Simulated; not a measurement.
# CH5AlO: results and run times by method

CH5AlO has 8 atoms, and is taken here with a charge of −1 and with spin multiplicity 2. A run at the MP2/def2-TZVP level (129 basis functions) finished in 2.4 s, on 1 thread of an Arm Neoverse V1. Every run below took under ten seconds.

Neighbour distances include: Al–O 1.79 Å, Al–C 2.03 Å, Al–H 1.66 Å, O–H 0.96 Å. Single points, computed with an electronic-structure code. Settings: def2-TZVP (129 functions); unrestricted. Hardware for each run: 1 thread of an Arm Neoverse V1.
- PBE: 3.9 s; energy −358.58931 hartree
- r²SCAN: 9.3 s; energy −358.78066 hartree
- HF: 1.8 s; energy −357.64753 hartree
- B3LYP: 4.5 s; energy −358.90074 hartree
- MP2 (7 frozen orbitals): 2.4 s; energy −358.14972 hartree, correlation energy −0.50219 hartree

No ratio to PBE is drawn for r²SCAN, B3LYP or MP2, because of searches for a lower state.

The MP2 run was launched with `dft run in.yaml --threads 1 --pin off --max-ram 3480MiB --events-out events.jsonl --progress --plain --runs-dir runs`.

Times are wall-clock times, each measured once on a shared host, where other jobs can slow it. The program was a development build of December 2026, and later builds may differ in speed. Unless noted, its times include a search for a lower state from other starts. The results hold for the settings shown, and need not be converged.
